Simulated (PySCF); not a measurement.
# Timings for Si2H3SCl3: KT2 and PBE0

Si2H3SCl3 has 9 atoms, and is taken here as neutral and with spin multiplicity 1. An NMR calculation at the PBE0/pcSseg-1 level (159 basis functions) finished in 24 s in PySCF, on 1 thread of an Arm Neoverse V2.

Neighbour distances: Si–Cl 2.04 to 2.05 Å, Si–S 2.11 to 2.17 Å, Si–H 1.49 Å. NMR calculations, computed with PySCF 2.14.0 (with in-house routines). Settings: pcSseg-1 (159 functions); density fitting. Each run used 1 thread of an Arm Neoverse V2.

| Method | Mean H shielding (ppm) | HOMO–LUMO gap (eV) | Wall time | Notes |
| --- | --- | --- | --- | --- |
| KT2 | 26.43 | 5.16 | 19 s |  |
| PBE0 | 26.58 | 7.46 | 24 s | also field gradients and fields on a grid |

No cost ratio is given, since the runs differ in settings.

Times are wall-clock times, each measured once on a shared host, where other jobs can slow it. The results hold for the settings shown, and need not be converged.
